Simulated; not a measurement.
# C8H10 at 2 levels of theory: results, times and hardware

C8H10 (SMILES C=CC1C=CC=C1C) has 18 atoms, and is taken here as neutral and with spin multiplicity 1. A run at the r²SCAN-D4/def2-SVP level (162 basis functions) finished in 6.0 s, on 2 threads of an Arm Neoverse V1. Every run below took under ten seconds.

Neighbour distances: C–C 1.32 to 1.51 Å, C–H 1.07 to 1.10 Å. Single points, computed with an electronic-structure code. Each one ran with 2 threads of an Arm Neoverse V1.
- r²SCAN-D4 (def2-SVP, 162 functions; no search from other starts): 6.0 s; energy −310.39103 hartree, HOMO–LUMO gap 3.94 eV
- HF (STO-3G, 50 functions): 0.42 s; energy −304.97186 hartree

No cost ratio is given, since the runs differ in settings.

The r²SCAN-D4/def2-SVP run was launched with `dft run input.yaml --threads 2 --pin off --max-ram 5220MiB --events-out events.jsonl --progress --plain --runs-dir runs`.

Each time is the wall time of a single run on a shared host, where other jobs can slow it. The program was a development build of December 2026, and later builds may differ in speed. Unless noted, its times include a search for a lower state from other starts. Results belong to these settings; their convergence is not shown here.
